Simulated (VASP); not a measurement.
# How long does HSE06 take for CsTlF3?

The system is a periodic cell of composition CsTlF3. A run at the HSE06 level (5 atoms, 4×4×4 k mesh) finished in 35 min in VASP, with 4 MPI ranks on an AMD EPYC 7R13 (Zen 3).

Cell: 5 atoms, edges of 4.790 Å, angles of 90°, 21.98 Å³ per atom. Single points with forces and stress, computed with VASP 6.6.1. Settings: plane waves to 520 eV with PAW (Cs_sv, F, Tl_d); no spin polarisation.
- PBE (6×6×6 mesh; also fields on a grid): 39 s with 1 MPI rank on an Intel Xeon 6975P-C (Granite Rapids); no gap, pressure 0.1 GPa
- HSE06 (4×4×4 mesh): 35 min with 4 MPI ranks on an AMD EPYC 7R13 (Zen 3); no gap, pressure −1.7 GPa
- PBE0 (4×4×4 mesh): 21 min with 4 MPI ranks on an Intel Xeon Platinum 8375C (Ice Lake); no gap, pressure −1.8 GPa

No ratio to PBE is drawn for HSE06 or PBE0, since the runs differ in hardware and settings. The times of HSE06 and PBE0 include a first step with PBE, which took 20 s and 13 s. A busy host probably lengthened the run of HSE06.

Each step of the HSE06 run was launched with `mpirun -np 4 vasp_std > vasp.out`.

Times are wall-clock times, each measured once on a shared host, where other jobs can slow it. Results belong to these settings; their convergence is not shown here.
